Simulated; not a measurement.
# HfZr4C3: results and run times by method

The system is a crystal of composition HfZr4C3. A run at the r²SCAN level (8 atoms, 8×8×6 k mesh) took 85 s, on 1 thread of an Arm Neoverse V2. Every run below took under five minutes.

Cell: 8 atoms, space group C2/m, edges of 5.750, 5.750 and 7.381 Å, angles of 129.7°, 129.7° and 47.8°, 16.16 Å³ per atom. Single points with forces and stress, computed with an electronic-structure code. Settings: an 8×8×6 k mesh; no spin polarisation. Hardware for each run: 1 thread of an Arm Neoverse V2.

| Method | Basis | Gap (eV) | Pressure (GPa) | Largest force (eV/Å) | Wall time | Notes |
| --- | --- | --- | --- | --- | --- | --- |
| PBE | PAW, 420 eV | none | 0.0 | 0.004 | 3.4 min | also bands on a path, DOS, Bader charges, populations and fields on a grid |
| r²SCAN | PAW, 500 eV | none | −0.2 | 0.054 | 85 s |  |

No cost ratio is given, since the runs differ in settings.

The r²SCAN run was launched with `dft run input.yaml --threads 1 --pin off --max-ram 2560MiB --backend cpu --events-out ev --progress --plain --runs-dir out`.

Times are wall-clock times, each measured once on a shared host, where other jobs can slow it. The program was a development build of December 2026, and later builds may differ in speed. The results hold for the settings shown, and need not be converged.
